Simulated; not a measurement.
# BH3O2 at 2 levels of theory: results, times and hardware

BH3O2 has 6 atoms, and is taken here as neutral and with spin multiplicity 1. A geometry optimisation at the PBE0/def2-SVP level (57 basis functions) took 17 s, on 1 thread of an Arm Neoverse V2. Every run below took under a minute.

Neighbour distances at the start: B–O 1.30 Å, O–H 0.97 to 0.98 Å. No bond of normal length joins BHO and H2O, which come within 2.39 Å. Geometry optimisation, computed with an electronic-structure code. Settings: def2-SVP (57 functions). PBE0 took 17 s on 1 thread of an Arm Neoverse V2. Result: energy −176.71967 hartree, dipole 3.64 D.

Neighbour distances at the start: B–O 1.32 Å, O–H 0.97 to 0.99 Å. No bond of normal length joins BHO and H2O, which come within 2.39 Å. Geometry optimisation, computed with an electronic-structure code. Settings: 6-31G* (51 functions). r²SCAN-D4 took 21 s on 1 thread of an Intel Xeon Platinum 8259CL (Cascade Lake). Result: energy −176.93665 hartree, dipole 4.13 D.

The PBE0/def2-SVP run was launched with `dft run input.yaml --threads 1 --pin off --max-ram 2048MiB --backend cpu --events-out ev --progress --plain --runs-dir out`.

Times are wall-clock times, each measured once on a shared host, where other jobs can slow it. The times of the program are those of a development build of December 2026. Unless noted, its times include a search for a lower state from other starts. Results belong to these settings; their convergence is not shown here.
